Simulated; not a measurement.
# BH5SO3: results and run times by method

BH5SO3 (SMILES O[BH2-][S+](O)O) has 10 atoms, and is taken here as neutral and with spin multiplicity 3, which need not be its ground state. A run at the PBE0/def2-TZVPD level (248 basis functions) finished in 34 s, on 2 threads of an Arm Neoverse V2. Every run below took under a minute.

Neighbour distances include: S–O 1.60 to 1.64 Å, B–S 2.06 Å, B–O 1.45 Å, O–H 0.96 to 1.01 Å. Single point, computed with an electronic-structure code. Settings: def2-TZVPD (248 functions); unrestricted. PBE0 took 34 s on 2 threads of an Arm Neoverse V2. Result: energy −651.26023 hartree.

Another geometry was used too. Neighbour distances include: S–O 1.59 to 1.64 Å, B–S 2.09 Å, B–O 1.43 Å, O–H 0.96 to 1.02 Å. Single point, computed with an electronic-structure code. Settings: def2-SVP (99 functions); unrestricted; no search from other starts. r²SCAN-D4 took 3.9 s on 2 threads of an Arm Neoverse V2. Result: energy −651.05235 hartree.

The PBE0/def2-TZVPD run was launched with `dft run input.yaml --threads 2 --pin off --max-ram 5220MiB --events-out events.jsonl --progress --plain --runs-dir runs`.

Times are wall-clock times, each measured once on a host shared with other jobs, which makes it rough. The program was a development build of December 2026, and later builds may differ in speed. Unless noted, its times include a search for a lower state from other starts. Results belong to these settings; their convergence is not shown here.
